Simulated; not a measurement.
What PBE and CCSD(T) cost for CH5FGeOSi

CH5FGeOSi (SMILES F[CH]1[O][GeH]1[SiH3]) has 10 atoms, and is taken here as neutral and with spin multiplicity 1. A run at the CCSD(T)/def2-TZVPP level (253 basis functions) needed 4.6 min, on 4 threads of an Arm Neoverse V1. Every run below took under five minutes.

Neighbour distances include: Ge–Si 2.37 Å, Ge–O 1.89 Å, Ge–C 1.94 Å, C–F 1.36 Å. Single points, computed with an electronic-structure code. Hardware for each run: 4 threads of an Arm Neoverse V1.

Method     Basis                       Energy (hartree)  Correlation energy (hartree)  HOMO–LUMO gap (eV)  Dipole (D)  Wall time  Notes
PBE-D4     def2-TZVPP (253 functions)  −2582.06104       –                             3.72                2.83        2.9 s      also forces
r²SCAN-D4  def2-TZVPP (253 functions)  −2582.60772       –                             4.05                2.95        6.0 s      also forces
B3LYP-D4   def2-TZVPP (253 functions)  −2582.82104       –                             5.19                3.25        6.0 s      also forces
PBE0-D4    def2-TZVPP (253 functions)  −2582.13846       –                             5.60                –           3.7 s
ωB97X-V    def2-TZVPP (253 functions)  −2582.43011       –                             9.79                –           9.5 s
B2PLYP     def2-TZVPP (253 functions)  −2582.11030       –                             –                   –           7.0 s      17 frozen orbitals
MP2        def2-QZVPP (480 functions)  −2580.84722       −1.35918                      –                   –           28 s       17 frozen orbitals
CCSD(T)    def2-TZVPP (253 functions)  −2580.52906       −1.10164                      –                   –           4.6 min    17 frozen orbitals

At the same numerical settings on the same kind of machine, r²SCAN-D4/def2-TZVPP took about 2.1 times as long as PBE-D4/def2-TZVPP, and B3LYP-D4/def2-TZVPP about 2.1 times. No ratio to PBE-D4/def2-TZVPP is drawn for the other higher levels, since the runs differ in settings.

The CCSD(T)/def2-TZVPP run was launched with:
    dft run in.yaml --threads 4 --pin off --events-out ev --progress --plain --max-ram 10444MiB

Times are wall-clock times, each measured once on a host shared with other jobs, which makes it rough. The times of the program are those of a development build of December 2026. Unless noted, its times include a search for a lower state from other starts. The results hold for the settings shown, and need not be converged.
